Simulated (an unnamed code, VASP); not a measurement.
How long does r²SCAN take for CsGaH4?

The system is a crystal of composition CsGaH4. A relaxation of cell and atoms at the r²SCAN+rVV10 level (6 atoms, 8×8×4 k mesh) took 28 min in VASP, with 1 MPI rank on an Intel Xeon.

Starting cell: 6 atoms, space group P4/mmm, edges of 3.387, 3.387 and 6.486 Å, angles of 90°, 12.40 Å³ per atom. Relaxation of cell and atoms, computed with VASP 6.6.1. Settings: plane waves to 550 eV with PAW (Cs_sv, Ga_d, H); an 8×8×4 k mesh; no spin polarisation. r²SCAN+rVV10 took 28 min with 1 MPI rank on an Intel Xeon. Result: relaxed volume 12.91 Å³/atom, no gap.

The time of r²SCAN+rVV10 includes a first relaxation with PBE, which took 5.1 min.

Starting cell: 6 atoms, space group P4/mmm, edges of 4.121, 4.121 and 7.089 Å, angles of 90°, 20.06 Å³ per atom. Relaxation of cell and atoms, computed with the unnamed code. Settings: plane waves to 420 eV with PAW; a 6×6×4 k mesh; no spin polarisation; PBEsol. Result: relaxed volume 12.87 Å³/atom, no gap.

Each step of the r²SCAN+rVV10 run was launched with:
    mpirun -np 1 vasp_std > vasp.out

Each time is the wall time of a single run on a shared host, where other jobs can slow it. The unnamed code was a development build of December 2026. The results hold for the settings shown, and need not be converged.
